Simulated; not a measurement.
Timings for Li9N4: PBE, CCSD(T) and more

Li9N4 has 13 atoms, and is taken here with a charge of −1 and with spin multiplicity 1. A run at the CCSD(T)/def2-SVPD level (188 basis functions) finished in 4.6 min, on 4 threads of an Arm Neoverse V1, building on an earlier run.

Neighbour distances: N–N 1.11 to 1.16 Å, Li–N 1.89 to 2.06 Å, Li–Li 2.73 to 3.17 Å. Single points, run with an electronic-structure code. Settings: no search from other starts; started from an earlier run. Hardware for each run: 4 threads of an Arm Neoverse V1.

Method     Basis                       Energy (hartree)  Correlation energy (hartree)  HOMO–LUMO gap (eV)  Wall time  Notes
PBE-D4     def2-TZVPD (301 functions)  −286.45005        –                             0.23                8.0 s      also forces
r²SCAN-D4  def2-TZVPD (301 functions)  −286.70434        –                             0.30                12 s
HF         def2-TZVPD (301 functions)  −284.93793        –                             3.10                13 s
PBE0-D4    def2-TZVPD (301 functions)  −286.44861        –                             1.08                15 s
ωB97X-V    def2-TZVPD (301 functions)  −286.70523        –                             3.29                67 s
PBE-QIDH   def2-TZVPD (301 functions)  −286.41795        –                             –                   16 s       4 frozen orbitals
MP2        def2-TZVPD (301 functions)  −286.17390        −1.23597                      –                   47 s       4 frozen orbitals
CCSD(T)    def2-SVPD (188 functions)   −285.57428        −0.95504                      –                   4.6 min    4 frozen orbitals

No ratio to PBE-D4/def2-TZVPD is drawn for the higher levels, since the runs differ in settings. The highest filled level lies above zero in at least one run, where the extra charge is then held only by the finite basis.

The CCSD(T)/def2-SVPD run was launched with:
    dft run in.yaml --threads 4 --pin off --events-out ev --progress --plain --max-ram 4787MiB

Times are wall-clock times, each measured once on a shared host, where other jobs can slow it. The program was a development build of December 2026, and later builds may differ in speed. The results hold for the settings shown, and need not be converged.
